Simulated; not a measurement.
# AlOCl2 at 4 levels of theory: results, times and hardware

AlOCl2 (SMILES [O-][Al]([Cl])[Cl]) has 4 atoms, and is taken here with a charge of −1 and with spin multiplicity 1. A run at the CCSD(T)/def2-SVPD level (101 basis functions) finished in 2.3 s, on 1 thread of an AMD EPYC 9B45 (Zen 5). Every run below took under ten seconds.

Neighbour distances: Al–Cl 2.19 Å, Al–O 1.64 Å. Single points, run with an electronic-structure code. Hardware for each run: 1 thread of an AMD EPYC 9B45 (Zen 5).
- PBE0 (def2-TZVPD, 175 functions; also forces): 2.7 s; energy −1237.86230 hartree, HOMO–LUMO gap 4.94 eV
- MP2 (def2-TZVPPD, 190 functions; 16 frozen orbitals): 2.2 s; energy −1236.77402 hartree, correlation energy −0.71513 hartree
- CCSD(T) (def2-SVPD, 101 functions; 16 frozen orbitals): 2.3 s; energy −1236.19247 hartree, correlation energy −0.60693 hartree

No ratio to PBE0/def2-TZVPD is drawn for MP2/def2-TZVPPD or CCSD(T)/def2-SVPD, since the runs differ in settings.

Another geometry was used too. Neighbour distances: Al–Cl 2.12 Å, Al–O 1.59 Å. Single point, computed with an electronic-structure code. Settings: def2-SVPD (101 functions); no search from other starts. r²SCAN-D4 took 0.86 s on 1 thread of an AMD EPYC 9B45 (Zen 5). Result: energy −1237.76809 hartree.

The CCSD(T)/def2-SVPD run was launched with `dft run input.yaml --threads 1 --pin off --max-ram 2610MiB --events-out events.jsonl --progress --plain --runs-dir runs`.

Times are wall-clock times, each measured once on a shared host, where other jobs can slow it. The program was a development build of December 2026, and later builds may differ in speed. Unless noted, its times include a search for a lower state from other starts. Results belong to these settings; their convergence is not shown here.
